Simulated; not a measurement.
# W2MoS6: results and run times by method

The system is a crystal of composition W2MoS6. A run at the r²SCAN level (9 atoms, 6×6×6 k mesh) finished in 3.3 min, on 4 threads of an Intel Xeon at 2.5 GHz (Skylake/Cascade Lake). Every run below took under five minutes.

Cell: 9 atoms, space group R32, edges of 8.397 Å, angles of 38.4°, 22.79 Å³ per atom. Single points with forces, stress, bands on a path, DOS, Bader charges, populations and fields on a grid, run with an electronic-structure code. Settings: a 6×6×6 k mesh; no spin polarisation. Each run used 4 threads of an Intel Xeon at 2.5 GHz (Skylake/Cascade Lake).
- LDA (plane waves to 420 eV with PAW): 2.2 min; gap 1.53 eV, pressure −5.7 GPa, largest force 0.618 eV/Å
- PBE (plane waves to 420 eV with PAW): 2.7 min; gap 1.54 eV, pressure 0.0 GPa, largest force 0.005 eV/Å
- r²SCAN (plane waves to 500 eV with PAW): 3.3 min; gap 1.62 eV, pressure −1.4 GPa, largest force 0.256 eV/Å

No ratio to PBE is drawn for r²SCAN, since the runs differ in settings.

The r²SCAN run was launched with `dft run input.yaml --threads 4 --pin off --max-ram 8192MiB --backend cpu --events-out ev --progress --plain --runs-dir out`.

Times are wall-clock times, each measured once on a host shared with other jobs, which makes it rough. The program was a development build of December 2026, and later builds may differ in speed. Gaps are read on the k mesh, which can miss the band edges. The results hold for the settings shown, and need not be converged.
